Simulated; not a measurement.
# Timings for Cd48AsS47: PBEsol and HSE06

The system is a supercell of composition Cd48AsS47. A run at the HSE06 level (96 atoms, 1×1×1 shifted k mesh) took 5.5 min, on one NVIDIA GB300 GPU and 8 threads of an Arm Neoverse V2.

Cell: 96 atoms, edges of 12.371, 14.284 and 13.421 Å, angles of 90°, 24.70 Å³ per atom. Single point with forces, populations and analysis of states, computed with an electronic-structure code. Settings: plane waves to 420 eV with PAW; a 1×1×1 shifted k mesh; spin-polarised; symmetry off. HSE06 took 5.5 min on one NVIDIA GB300 GPU and 8 threads of an Arm Neoverse V2. Result: largest force 0.318 eV/Å.

At one k point in this cell, the results of HSE06 may be off.

Starting cell: 96 atoms, edges of 12.371, 14.284 and 13.421 Å, angles of 90°, 24.70 Å³ per atom. Its atoms' positions may differ from those above. Relaxation of the atoms, computed with an electronic-structure code. Further output: populations. Settings: plane waves to 420 eV with PAW; a 1×1×1 shifted k mesh; no spin polarisation; symmetry off. PBEsol took 21 s on one NVIDIA H100 GPU and 4 threads of an AMD EPYC 7R13 (Zen 3). Result: no gap.

The HSE06 run was launched with `dft run in.yaml --threads 8 --pin off --max-ram 118750MiB --runs-dir r --events-out ev --progress --plain --backend cuda --devices 0,`.

Each time is the wall time of a single run on a shared host, where other jobs can slow it. Other jobs may have used the GPU too. The program was a development build of December 2026, and later builds may differ in speed. With spin, its times can include a search for a lower state. The 1×1×1 mesh is coarse, and a denser one would cost more. The results hold for the settings shown, and need not be converged.
